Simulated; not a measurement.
# What HF and r²SCAN cost for AlSiHO2

AlSiHO2 has 5 atoms, and is taken here as neutral and with spin multiplicity 1. A run at the r²SCAN-D4/def2-SVP level (69 basis functions) took 1.7 s, on 1 thread of an Arm Neoverse V1. Every run below took under ten seconds.

Neighbour distances: Al–Si 2.51 Å, Si–O 1.50 Å, Al–O 1.57 Å, Al–H 1.54 Å. Single points, computed with an electronic-structure code. Hardware for each run: 1 thread of an Arm Neoverse V1.

| Method | Basis | Energy (hartree) | Wall time | Notes |
| --- | --- | --- | --- | --- |
| r²SCAN-D4 | def2-SVP (69 functions) | −682.51896 | 1.7 s | no search from other starts |
| HF | STO-3G (29 functions) | −672.73488 | 0.14 s |  |

No ratio is drawn from the two times, since the runs differ in settings.

The r²SCAN-D4/def2-SVP run was launched with `dft run input.yaml --threads 1 --pin off --max-ram 2610MiB --events-out events.jsonl --progress --plain --runs-dir runs`.

Each time is the wall time of a single run on a host shared with other jobs, which makes it rough. The times of the program are those of a development build of December 2026. Unless noted, its times include a search for a lower state from other starts. The results hold for the settings shown, and need not be converged.
